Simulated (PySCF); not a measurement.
# How long does B3LYP take for CeH6O3?

CeH6O3 has 10 atoms, and is taken here with a charge of +3 and with spin multiplicity 1. A run at the B3LYP level (105 basis functions) took 4.8 s in PySCF, on 2 threads of an Intel Xeon 6975P-C (Granite Rapids), building on an earlier run. Every run below took under ten seconds.

Neighbour distances: Ce–O 2.38 Å, O–H 0.99 Å. Single points with forces, run with PySCF 2.14.0. Settings: Ce lcecp-1-SVP with ECP47, O def2-SVP, H def2-SVP (105 functions); density fitting; one f electron in the core, outside the multiplicity; started from an earlier run. Each run used 2 threads of an Intel Xeon 6975P-C (Granite Rapids).
- BLYP: 5.2 s; energy −260.22329 hartree, HOMO–LUMO gap 5.41 eV
- BP86: 5.3 s; energy −260.35930 hartree, HOMO–LUMO gap 5.73 eV
- r²SCAN: 8.1 s; energy −260.19909 hartree, HOMO–LUMO gap 6.43 eV
- B3LYP: 4.8 s; energy −260.31296 hartree, HOMO–LUMO gap 7.53 eV

No ratio to BLYP is drawn for r²SCAN or B3LYP, because of a start from an earlier run.

The B3LYP run was launched with `OMP_NUM_THREADS=2 python run.py`.

Each time is the wall time of a single run on a shared host, where other jobs can slow it. The results hold for the settings shown, and need not be converged.
